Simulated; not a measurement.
# What PBE and PBE0 cost for Ge4H4O10

Ge4H4O10 has 18 atoms, and is taken here with a charge of −1 and with spin multiplicity 2. A run at the PBE0-D4/def2-SVP level (288 basis functions) finished in 1.8 min, on 4 threads of an Intel Xeon at 2.5 GHz.

Neighbour distances include: Ge–Ge 2.60 to 2.79 Å, Ge–O 1.64 to 2.19 Å, O–O 1.46 Å, Ge–H 1.53 Å. Single points, computed with an electronic-structure code. Settings: def2-SVP (288 functions); unrestricted; no search from other starts. Each one ran with 4 threads of an Intel Xeon at 2.5 GHz.
- PBE-D4 (started from an earlier run): 32 s; energy −9059.25705 hartree
- PBE0-D4: 1.8 min; energy −9059.39456 hartree

No ratio is drawn from the two times, since the runs differ in settings. The highest filled level lies above zero in at least one run, where the extra charge is then held only by the finite basis.

The PBE0-D4 run was launched with `dft run in.yaml --threads 4 --pin off --events-out ev --progress --plain --max-ram 6963MiB`.

Times are wall-clock times, each measured once on a host shared with other jobs, which makes it rough. The times of the program are those of a development build of December 2026. Results belong to these settings; their convergence is not shown here.
